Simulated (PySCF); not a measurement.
# The cost of calculations on C5H13AsSi

C5H13AsSi (SMILES [SiH3]CC1CCC[AsH]1) has 20 atoms, and is taken here as neutral and with spin multiplicity 1. An NMR calculation at the PBE0/pcSseg-1 level (215 basis functions) needed 21 s in PySCF, on 1 thread of an AMD EPYC 9R45 (Zen 5).

Neighbour distances include: C–As 1.98 to 2.02 Å, Si–C 1.89 Å, C–C 1.52 to 1.53 Å, As–H 1.53 Å. NMR calculations, run with PySCF 2.14.0 (with in-house routines). Settings: pcSseg-1 (215 functions); density fitting. Hardware for each run: 1 thread of an AMD EPYC 9R45 (Zen 5).
- CAM-B3LYP: 29 s; mean C shielding 152.8 ppm, mean H shielding 29.10 ppm, HOMO–LUMO gap 9.49 eV
- PBE0 (continuum solvent, chloroform): 21 s; mean C shielding 154.2 ppm, mean H shielding 28.92 ppm, HOMO–LUMO gap 7.31 eV

No cost ratio is given, since the runs differ in settings.

Each time is the wall time of a single run on a shared host, where other jobs can slow it. The results hold for the settings shown, and need not be converged.
